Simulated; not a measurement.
# CH2AlFSn at 2 levels of theory: results, times and hardware

CH2AlFSn (SMILES [F][Al][CH][SnH]) has 6 atoms, and is taken here as neutral and with spin multiplicity 3, which need not be its ground state. A run at the r²SCAN-D4/def2-SVP level (82 basis functions) finished in 1.5 s, on 2 threads of an Intel Xeon 6975P-C (Granite Rapids). Every run below took under ten seconds.

Neighbour distances include: Sn–C 2.18 Å, Al–F 1.67 Å, Al–C 2.00 Å, Sn–H 1.86 Å. Single points, computed with an electronic-structure code. Settings: unrestricted. Each one ran with 2 threads of an Intel Xeon 6975P-C (Granite Rapids).

| Method | Basis | Energy (hartree) | Wall time | Notes |
| --- | --- | --- | --- | --- |
| r²SCAN-D4 | def2-SVP (82 functions) | −595.62786 | 1.5 s | no search from other starts; core potential |
| HF | STO-3G (48 functions) | −6338.78789 | 0.68 s |  |

No ratio is drawn from the two times, since the runs differ in settings. ⟨S²⟩ of the unrestricted determinant reaches 2.35, against 2.00 for a pure spin state.

The r²SCAN-D4/def2-SVP run was launched with `dft run input.yaml --threads 2 --pin off --max-ram 4350MiB --events-out events.jsonl --progress --plain --runs-dir runs`.

Times are wall-clock times, each measured once on a shared host, where other jobs can slow it. The times of the program are those of a development build of December 2026. Unless noted, its times include a search for a lower state from other starts. Results belong to these settings; their convergence is not shown here.
